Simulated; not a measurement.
# C32H18Se8 at 2 levels of theory: results, times and hardware

C32H18Se8 has 58 atoms, and is taken here with a charge of −1 and with spin multiplicity 2. A run at the PBE0-D4/def2-SVP level (794 basis functions) needed 15 s, on one NVIDIA H100 GPU and 4 threads of an AMD EPYC 7R13 (Zen 3).

Neighbour distances: C–Se 1.86 to 1.89 Å, C–C 1.37 to 1.44 Å, C–H 1.09 Å. Single points, run with an electronic-structure code. Settings: def2-SVP (794 functions); unrestricted; no search from other starts; density fitting. Each one ran with one NVIDIA H100 GPU and 4 threads of an AMD EPYC 7R13 (Zen 3).

| Method | Energy (hartree) | Wall time | Notes |
| --- | --- | --- | --- |
| PBE-D4 | −20435.19637 | 7.0 s | started from an earlier run |
| PBE0-D4 | −20435.85117 | 15 s |  |

No cost ratio is given, since the runs differ in settings.

The PBE0-D4 run was launched with `dft run in.yaml --threads 4 --pin off --events-out ev --progress --plain --max-ram 46080MiB --backend cuda --devices 0, --max-vram 37GiB`.

Times are wall-clock times, each measured once on a host shared with other jobs, which makes it rough. Other jobs may have used the GPU too. The times of the program are those of a development build of December 2026. Results belong to these settings; their convergence is not shown here.
